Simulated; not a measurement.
# WSi3: results and run times by method

The system is a crystal of composition WSi3. A run at the r²SCAN level (8 atoms, 6×6×6 k mesh) needed 5.4 s, on 1 thread of an Intel Xeon 6975P-C (Granite Rapids). Every run below took under ten seconds.

Cell: 8 atoms, space group Pm-3n, edges of 4.821 Å, angles of 90°, 14.00 Å³ per atom. Single points with forces and stress, run with an electronic-structure code. Settings: no spin polarisation. Each run used 1 thread of an Intel Xeon 6975P-C (Granite Rapids).

| Method | Basis | k mesh | Gap (eV) | Pressure (GPa) | Wall time |
| --- | --- | --- | --- | --- | --- |
| PBE | PAW, 420 eV | 4×4×4 | none | 0.3 | 1.6 s |
| r²SCAN | PAW, 500 eV | 6×6×6 | none | −4.3 | 5.4 s |

No cost ratio is given, since the runs differ in settings.

The r²SCAN run was launched with `dft run input.yaml --threads 1 --pin off --max-ram 2560MiB --backend cpu --events-out ev --progress --plain --runs-dir out`.

Times are wall-clock times, each measured once on a shared host, where other jobs can slow it. The program was a development build of December 2026, and later builds may differ in speed. The results hold for the settings shown, and need not be converged.
